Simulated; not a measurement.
# The cost of calculations on C2H6ClFO2Zr

C2H6ClFO2Zr has 13 atoms, and is taken here with a charge of +1 and with spin multiplicity 2. A run at the CCSD(T)/def2-TZVPP level (337 basis functions) finished in 2.4 min, on one NVIDIA H100 GPU and 2 threads of an AMD EPYC 7R13 (Zen 3).

Neighbour distances include: Zr–Cl 2.37 Å, Zr–F 1.91 Å, Zr–O 1.89 to 1.91 Å, C–O 1.40 Å. Single points, computed with an electronic-structure code. Settings: unrestricted; core potential. Hardware for each run: one NVIDIA H100 GPU and 2 threads of an AMD EPYC 7R13 (Zen 3).

| Method | Basis | Energy (hartree) | Correlation energy (hartree) | Wall time | Notes |
| --- | --- | --- | --- | --- | --- |
| PBE-D4 | def2-TZVPP (337 functions) | −836.95130 | – | 9.5 s |  |
| r²SCAN-D4 | def2-TZVPP (337 functions) | −837.30741 | – | 12 s |  |
| B3LYP-D4 | def2-TZVPP (337 functions) | −837.51387 | – | 11 s |  |
| PBE0-D4 | def2-TZVPP (337 functions) | −836.94632 | – | 7.5 s |  |
| ωB97M-V | def2-TZVPP (337 functions) | −837.22479 | – | 28 s |  |
| B2PLYP | def2-TZVPP (337 functions) | −837.01406 | – | 11 s | 10 frozen orbitals |
| MP2 | def2-QZVPP (616 functions) | −836.27505 | −1.70627 | 20 s | 10 frozen orbitals |
| CCSD(T) | def2-TZVPP (337 functions) | −836.20808 | −1.67244 | 2.4 min | 10 frozen orbitals |

No ratio to PBE-D4/def2-TZVPP is drawn for the higher levels, because of different settings or searches for a lower state.

The CCSD(T)/def2-TZVPP run was launched with `dft run in.yaml --threads 2 --pin off --events-out ev --progress --plain --max-ram 31744MiB --backend cuda --devices 0, --max-vram 18GiB`.

Each time is the wall time of a single run on a shared host, where other jobs can slow it. Other jobs may have used the GPU too. The times of the program are those of a development build of December 2026. Unless noted, its times include a search for a lower state from other starts. The results hold for the settings shown, and need not be converged.
